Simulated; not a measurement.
# The cost of calculations on B3Te3Cl3

B3Te3Cl3 has 9 atoms, and is taken here with a charge of −1 and with spin multiplicity 2. A run at the PBE0-D4/def2-SVP level (174 basis functions) needed 22 s, on 4 threads of an Arm Neoverse V2. Every run below took under a minute.

Neighbour distances: B–Te 2.15 Å, B–Cl 1.76 Å. Single points, computed with an electronic-structure code. Settings: def2-SVP (174 functions); unrestricted; no search from other starts; core potential. Hardware for each run: 4 threads of an Arm Neoverse V2.

| Method | Energy (hartree) | Wall time | Notes |
| --- | --- | --- | --- |
| PBE-D4 | −2258.30008 | 16 s | started from an earlier run |
| CAM-B3LYP-D4 | −2258.93443 | 40 s | started from an earlier run |
| PBE0-D4 | −2258.47801 | 22 s |  |

No ratio to PBE-D4 is drawn for CAM-B3LYP-D4 or PBE0-D4, because of different settings or a start from an earlier run. The highest filled level lies above zero in at least one run, where the extra charge is then held only by the finite basis.

The PBE0-D4 run was launched with `dft run in.yaml --threads 4 --pin off --events-out ev --progress --plain --max-ram 4787MiB`.

Times are wall-clock times, each measured once on a host shared with other jobs, which makes it rough. The program was a development build of December 2026, and later builds may differ in speed. The results hold for the settings shown, and need not be converged.
